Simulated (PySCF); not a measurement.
GeN2H5: results and run times by method

GeN2H5 (SMILES [NH][NH][GeH3]) has 8 atoms, and is taken here as neutral and with spin multiplicity 2. A run at the B3LYP-D3(BJ)/def2-TZVP level (140 basis functions) took 17 s in PySCF, on 1 thread of an Intel Xeon at 2.5 GHz.

Neighbour distances: Ge–N 1.85 Å, N–N 1.34 Å, Ge–H 1.54 Å, N–H 1.02 to 1.03 Å. Single points, run with PySCF 2.14.0 (with in-house routines). Settings: unrestricted; density fitting. Hardware for each run: 1 thread of an Intel Xeon at 2.5 GHz.

Method        Basis                        Energy (hartree)  Dipole (D)  Wall time
HF            aug-pcseg-1 (127 functions)  −2186.81197       2.17        4.5 s
B3LYP-D3(BJ)  def2-TZVP (140 functions)    −2189.54181       2.42        17 s

No ratio is drawn from the two times, since the runs differ in settings.

Times are wall-clock times, each measured once on a shared host, where other jobs can slow it. Results belong to these settings; their convergence is not shown here.
